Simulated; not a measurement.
# ZrSe2: results and run times by method

ZrSe2 has 3 atoms, and is taken here with a charge of −1 and with spin multiplicity 2. A run at the PBE0-D4/def2-TZVPD level (154 basis functions) finished in 5.5 s, on 4 threads of an Intel Xeon Platinum 8259CL (Cascade Lake), building on an earlier run. Every run below took under ten seconds.

Neighbour distances: Zr–Se 2.36 Å. Single points, run with an electronic-structure code. Settings: def2-TZVPD (154 functions); unrestricted; no search from other starts; core potential; started from an earlier run. Hardware for each run: 4 threads of an Intel Xeon Platinum 8259CL (Cascade Lake).
- PBE-D4: 3.2 s; energy −4849.61530 hartree
- r²SCAN-D4: 6.0 s; energy −4850.31551 hartree
- PBE0-D4: 5.5 s; energy −4849.73390 hartree

No ratio to PBE-D4 is drawn for r²SCAN-D4 or PBE0-D4, because of a start from an earlier run.

The PBE0-D4 run was launched with `dft run in.yaml --threads 4 --pin off --events-out ev --progress --plain --max-ram 3916MiB`.

Times are wall-clock times, each measured once on a host shared with other jobs, which makes it rough. The program was a development build of December 2026, and later builds may differ in speed. The results hold for the settings shown, and need not be converged.
